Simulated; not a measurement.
# Timings for CH6GeSe: r²SCAN and PBE0

CH6GeSe (SMILES [CH3][GeH2][SeH]) has 9 atoms, and is taken here as neutral and with spin multiplicity 3, which need not be its ground state. A run at the PBE0/def2-TZVPD level (202 basis functions) needed 27 s, on 2 threads of an Arm Neoverse V2.

Neighbour distances include: Ge–Se 2.36 Å, Ge–C 1.95 Å, Se–H 1.47 Å, Ge–H 1.54 Å. Single point, computed with an electronic-structure code. Settings: def2-TZVPD (202 functions); unrestricted. PBE0 took 27 s on 2 threads of an Arm Neoverse V2. Result: energy −4519.54098 hartree.

Another geometry was used too. Neighbour distances include: Ge–Se 2.34 Å, Ge–C 1.97 Å, Se–H 1.44 Å, Ge–H 1.51 Å. Single point, computed with an electronic-structure code. Settings: def2-SVP (108 functions); unrestricted; no search from other starts. r²SCAN-D4 took 4.8 s on 2 threads of an Arm Neoverse V2. Result: energy −4519.48413 hartree.

The PBE0/def2-TZVPD run was launched with `dft run input.yaml --threads 2 --pin off --max-ram 5220MiB --events-out events.jsonl --progress --plain --runs-dir runs`.

Times are wall-clock times, each measured once on a shared host, where other jobs can slow it. The program was a development build of December 2026, and later builds may differ in speed. Unless noted, its times include a search for a lower state from other starts. Results belong to these settings; their convergence is not shown here.
